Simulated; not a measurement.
# Timings for LiMgN: PBE and r²SCAN

The system is a crystal of composition LiMgN. A relaxation of cell and atoms at the r²SCAN level (3 atoms, 10×10×10 k mesh) took 24 s, on 1 thread of an Arm Neoverse N1. Every run below took under a minute.

Starting cell: 3 atoms, space group F-43m, edges of 3.505 Å, angles of 60°, 10.15 Å³ per atom. Relaxations of cell and atoms, run with an electronic-structure code. Settings: a 10×10×10 k mesh; no spin polarisation. Each one ran with 1 thread of an Arm Neoverse N1.
- PBE (plane waves to 420 eV with PAW): 21 s; relaxed volume 10.44 Å³/atom, gap 2.32 eV
- r²SCAN (plane waves to 500 eV with PAW): 24 s; relaxed volume 10.16 Å³/atom, gap 3.03 eV

No cost ratio is given, since the runs differ in settings.

The r²SCAN run was launched with `dft run input.yaml --threads 1 --pin off --max-ram 2560MiB --backend cpu --events-out ev --progress --plain --runs-dir out`.

Each time is the wall time of a single run on a host shared with other jobs, which makes it rough. The program was a development build of December 2026, and later builds may differ in speed. Gaps are read on the k mesh, which can miss the band edges. Results belong to these settings; their convergence is not shown here.
